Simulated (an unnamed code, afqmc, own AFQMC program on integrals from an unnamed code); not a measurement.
# How long does CCSD(T) take for TaCl?

TaCl has 2 atoms, and is taken here as neutral and with spin multiplicity 5, which need not be its ground state. A run at the CCSD(T)/def2-QZVPP level (151 basis functions) needed 24 s in the unnamed code, on one NVIDIA H100 GPU and 2 threads of an AMD EPYC 7R13 (Zen 3).

Neighbour distances: Ta–Cl 2.29 Å. Single points, computed with the unnamed code. Settings: unrestricted; core potential.

| Method | Basis | Energy (hartree) | Correlation energy (hartree) | Wall time | Hardware | Notes |
| --- | --- | --- | --- | --- | --- | --- |
| PBE | def2-SVP (50 functions) | −516.81611 | – | 23 s | 1 thread, AMD EPYC |  |
| r²SCAN | def2-SVP (50 functions) | −516.98433 | – | 64 s | 1 thread, AMD EPYC |  |
| HF | def2-SVP (50 functions) | −515.72831 | – | 7.5 s | 1 thread, AMD EPYC |  |
| B3LYP | def2-SVP (50 functions) | −517.00634 | – | 11 s | 1 thread, AMD EPYC |  |
| PBE0 | def2-SVP (50 functions) | −516.81709 | – | 11 s | 1 thread, AMD EPYC |  |
| ωB97M-V | def2-SVP (50 functions) | −516.86514 | – | 41 s | 1 thread, AMD EPYC |  |
| B2PLYP | def2-SVP (50 functions) | −516.63282 | – | 18 s | 1 thread, AMD EPYC | 9 frozen orbitals |
| RPA@PBE | def2-SVP (50 functions) | −516.04413 | −0.34361 | 38 s | 1 thread, AMD EPYC | 9 frozen orbitals |
| CCSD(T) | def2-SVP (50 functions) | −515.93401 | −0.20570 | 64 s | 1 thread, AMD EPYC | 9 frozen orbitals |
| CCSD(T) | def2-QZVPP (151 functions) | −516.22798 | −0.31328 | 24 s | 1 × NVIDIA H100 + 2 threads, AMD EPYC 7R13 (Zen 3) | 9 frozen orbitals |
| CCSDT(Q) | def2-SVP (50 functions) | −515.93532 | −0.20701 | 3.4 min | 1 thread, AMD EPYC | 9 frozen orbitals |

No ratio to PBE/def2-SVP is drawn for the higher levels, because of different hardware or settings or searches for a lower state. CCSDT(Q)/def2-SVP lies 1.31 millihartree below CCSD(T)/def2-SVP.

Another geometry was used too. Neighbour distances: Ta–Cl 2.88 Å. Single point, computed with afqmc (an in-house AFQMC program). Settings: def2-SVP (50 functions); unrestricted; 12 correlated electrons; integrals made beforehand. AFQMC/CISD (phaseless, with the CISD trial state; statistical error 0.51 millihartree) result: energy −515.89272 hartree.

The geometry is the same as just above. Single points, run with the unnamed code. Settings: def2-SVP (50 functions); unrestricted; core potential. Hardware for each run: 1 thread of an Arm Neoverse V2.

| Method | Energy (hartree) | Correlation energy (hartree) | Wall time | Notes |
| --- | --- | --- | --- | --- |
| PBE | −516.77345 | – | 15 s |  |
| MP2 | −515.86769 | −0.16620 | 4.0 s | 9 frozen orbitals; also forces |

No ratio is drawn from the two times, since the runs differ in settings.

The CCSD(T)/def2-QZVPP run was launched with `dft run in.yaml --threads 2 --pin off --events-out ev --progress --plain --max-ram 24576MiB --backend cuda --devices 0, --max-vram 18GiB`.

Times are wall-clock times, each measured once on a host shared with other jobs, which makes it rough. Other jobs may have used the GPU too. The times of the unnamed code are those of a development build of December 2026. Unless noted, its times include a search for a lower state from other starts. The results hold for the settings shown, and need not be converged.
